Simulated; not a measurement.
# How long does CCSD(T) take for C6H9N?

C6H9N (SMILES Cc1c[nH]c(C)c1) has 16 atoms, and is taken here as neutral and with spin multiplicity 1. A run at the CCSD(T)/def2-SVP level (143 basis functions) finished in 15 s, on 2 threads of an Intel Xeon 6975P-C (Granite Rapids). Every run below took under a minute.

Neighbour distances: C–N 1.37 Å, C–C 1.38 to 1.49 Å, N–H 1.01 Å, C–H 1.09 to 1.10 Å. Single points, computed with an electronic-structure code. Each run used 2 threads of an Intel Xeon 6975P-C (Granite Rapids).
- MP2 (def2-TZVPP, 343 functions; 7 frozen orbitals): 8.7 s; energy −288.19012 hartree, correlation energy −1.19597 hartree
- CCSD(T) (def2-SVP, 143 functions; 7 frozen orbitals): 15 s; energy −287.75823 hartree, correlation energy −1.07608 hartree

No ratio is drawn from the two times, since the runs differ in settings.

Another geometry was used too. Neighbour distances: C–N 1.36 Å, C–C 1.37 to 1.49 Å, N–H 1.01 Å, C–H 1.07 to 1.09 Å. Single point, computed with an electronic-structure code. Settings: def2-SVP (143 functions); no search from other starts. r²SCAN-D4 took 1.6 s on 2 threads of an Intel Xeon 6975P-C (Granite Rapids). Result: energy −288.42497 hartree, HOMO–LUMO gap 5.43 eV.

The CCSD(T)/def2-SVP run was launched with `dft run input.yaml --threads 2 --pin off --max-ram 5220MiB --events-out events.jsonl --progress --plain --runs-dir runs`.

Each time is the wall time of a single run on a host shared with other jobs, which makes it rough. The times of the program are those of a development build of December 2026. Unless noted, its times include a search for a lower state from other starts. Results belong to these settings; their convergence is not shown here.
